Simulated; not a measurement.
# CH5GeNO: results and run times by method

CH5GeNO (SMILES N=C[O][GeH3]) has 9 atoms, and is taken here as neutral and with spin multiplicity 1. A run at the CCSD(T)/def2-TZVPP level (211 basis functions) needed 2.5 min, on 4 threads of an Arm Neoverse N1. Every run below took under five minutes.

Neighbour distances include: Ge–O 1.81 Å, C–O 1.34 Å, C–N 1.26 Å, Ge–H 1.53 Å. Single points, computed with an electronic-structure code. Hardware for each run: 4 threads of an Arm Neoverse N1.

| Method | Basis | Energy (hartree) | Correlation energy (hartree) | HOMO–LUMO gap (eV) | Dipole (D) | Wall time | Notes |
| --- | --- | --- | --- | --- | --- | --- | --- |
| LDA | def2-TZVPP (211 functions) | −2243.63437 | – | 5.33 | – | 1.5 s |  |
| BLYP-D4 | def2-TZVPP (211 functions) | −2248.18093 | – | 5.48 | – | 2.5 s |  |
| B97M-V | def2-TZVPP (211 functions) | −2247.74131 | – | 6.23 | – | 12 s |  |
| r²SCAN-D4 | def2-TZVPP (211 functions) | −2248.05937 | – | 6.17 | 2.82 | 6.0 s | also forces |
| HSE06-D4 | def2-TZVPP (211 functions) | −2247.69758 | – | 7.15 | – | 3.9 s |  |
| PBE0-D4 | def2-TZVPP (211 functions) | −2247.70595 | – | 7.93 | – | 3.4 s |  |
| ωB97X-V | def2-TZVPP (211 functions) | −2247.91215 | – | 12.44 | – | 9.5 s |  |
| B2PLYP | def2-TZVPP (211 functions) | −2247.66284 | – | – | – | 7.0 s | 12 frozen orbitals |
| MP2 | def2-mTZVP (113 functions) | −2246.20422 | −0.70510 | – | – | 1.3 s | 12 frozen orbitals |
| RPA@PBE | def2-TZVPP (211 functions) | −2246.82059 | −1.36304 | – | – | 7.5 s | 12 frozen orbitals |
| CCSD(T) | def2-TZVPP (211 functions) | −2246.44196 | −0.91539 | – | – | 2.5 min | 12 frozen orbitals |

At the same numerical settings on the same kind of machine, B2PLYP/def2-TZVPP took about 4.7 times as long as LDA/def2-TZVPP, RPA@PBE/def2-TZVPP about 5.0 times and CCSD(T)/def2-TZVPP about 98 times. No ratio to LDA/def2-TZVPP is drawn for r²SCAN-D4/def2-TZVPP or MP2/def2-mTZVP, since the runs differ in settings.

The CCSD(T)/def2-TZVPP run was launched with `dft run in.yaml --threads 4 --pin off --events-out ev --progress --plain --max-ram 10444MiB`.

Times are wall-clock times, each measured once on a host shared with other jobs, which makes it rough. The times of the program are those of a development build of December 2026. Unless noted, its times include a search for a lower state from other starts. Results belong to these settings; their convergence is not shown here.
